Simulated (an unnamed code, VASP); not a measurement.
# What PBE and r²SCAN cost for Re5B8

The system is a slab of composition Re5B8. A run at the r²SCAN level (13 atoms, 12×12×1 k mesh) took 40 min in VASP, with 1 MPI rank on an AMD EPYC 7R13 (Zen 3).

Cell: 13 atoms, edges of 2.890, 2.890 and 29.913 Å, angles of 90°, 90° and 120°. Single point with forces and stress, computed with VASP 6.6.1. Settings: plane waves to 580 eV with PAW (B, Re); a 12×12×1 k mesh; no spin polarisation. r²SCAN took 40 min with 1 MPI rank on an AMD EPYC 7R13 (Zen 3). Result: no gap, largest force 1.967 eV/Å.

The forces show that the atoms are well away from equilibrium. The time of r²SCAN includes a first step with PBE, which took 11 min.

Another structure of this composition, at the start: 13 atoms, edges of 2.910, 2.910 and 29.994 Å, angles of 90°, 90° and 120°. Relaxation of the atoms, computed with the unnamed code. Further output: fields on a grid. Settings: plane waves to 420 eV with PAW; a 12×12×1 k mesh; no spin polarisation; PBE. Result: no gap.

Each step of the r²SCAN run was launched with `mpirun -np 1 vasp_std > vasp.out`.

Times are wall-clock times, each measured once on a host shared with other jobs, which makes it rough. The unnamed code was a development build of December 2026. Results belong to these settings; their convergence is not shown here.
